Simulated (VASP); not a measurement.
CdAl at 2 levels of theory: results, times and hardware

The system is a periodic cell of composition CdAl. A run at the PBE0 level (2 atoms, 5×5×5 k mesh) needed 25 min in VASP, with 1 MPI rank on an Intel Xeon Platinum 8259CL (Cascade Lake).

Cell: 2 atoms, edges of 3.831 Å, angles of 59.3°, 19.55 Å³ per atom. Single points with forces, stress and fields on a grid, computed with VASP 6.6.1. Settings: plane waves to 520 eV with PAW (Al, Cd); no spin polarisation.

Method  k mesh  Gap (eV)  Pressure (GPa)  Wall time  Hardware
PBE     9×9×9   none      11.1            26 s       1 MPI rank, AMD EPYC 9R14 (Zen 4)
PBE0    5×5×5   none      11.2            25 min     1 MPI rank, Intel Xeon Platinum 8259CL (Cascade Lake)

No cost ratio is given, since the runs differ in hardware and settings. The time of PBE0 includes a first step with PBE, which took 10 s.

Each step of the PBE0 run was launched with:
    mpirun -np 1 vasp_std > vasp.out

Each time is the wall time of a single run on a shared host, where other jobs can slow it. Results belong to these settings; their convergence is not shown here.
